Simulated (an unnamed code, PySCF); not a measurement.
# The cost of calculations on C3H13BSSi

C3H13BSSi (SMILES C[S+](C)[BH2-]C[SiH3]) has 19 atoms, and is taken here as neutral and with spin multiplicity 1. A run at the CCSD(T)/def2-SVP level (157 basis functions) needed 24 s in the unnamed code, on 4 threads of an Arm Neoverse V2.

Neighbour distances include: C–S 1.82 Å, B–S 2.03 Å, Si–C 1.89 Å, B–C 1.61 Å. NMR calculations, run with PySCF 2.14.0 (with in-house routines). Settings: density fitting. Hardware for each run: 1 thread of an Arm Neoverse N1.
- B97-D (STO-3G, 51 functions; continuum solvent, chloroform; also field gradients): mean C shielding 212.6 ppm, mean H shielding 31.91 ppm, HOMO–LUMO gap 8.05 eV
- BLYP (pcSseg-1, 181 functions): mean C shielding 157.3 ppm, mean H shielding 29.57 ppm, HOMO–LUMO gap 5.68 eV
- PBE0 (6-311G**, 202 functions; also fields on a grid): mean C shielding 171.9 ppm, mean H shielding 29.76 ppm, HOMO–LUMO gap 7.83 eV

No ratio to B97-D/STO-3G is drawn for PBE0/6-311G**, since the runs differ in settings.

Neighbour distances include: C–S 1.82 Å, B–S 2.03 Å, Si–C 1.89 Å, B–C 1.61 Å. Single points, computed with the unnamed code. Each one ran with 4 threads of an Arm Neoverse V2.
- MP2 (def2-TZVPP, 390 functions; 14 frozen orbitals): 8.4 s; energy −833.36049 hartree, correlation energy −0.97714 hartree
- CCSD(T) (def2-SVP, 157 functions; 14 frozen orbitals): 24 s; energy −832.88937 hartree, correlation energy −0.90775 hartree

No ratio is drawn from the two times, since the runs differ in settings.

Another geometry was used too. Neighbour distances include: C–S 1.82 Å, B–S 2.01 Å, Si–C 1.89 Å, B–C 1.62 Å. Single point, computed with the unnamed code. Settings: def2-SVP (157 functions); no search from other starts. r²SCAN-D4 took 1.8 s on 4 threads of an Arm Neoverse V2. Result: energy −834.19271 hartree.

The CCSD(T)/def2-SVP run was launched with `dft run input.yaml --threads 4 --pin off --max-ram 7830MiB --events-out events.jsonl --progress --plain --runs-dir runs`.

Each time is the wall time of a single run on a shared host, where other jobs can slow it. The times of the unnamed code are those of a development build of December 2026. Unless noted, its times include a search for a lower state from other starts. The results hold for the settings shown, and need not be converged.
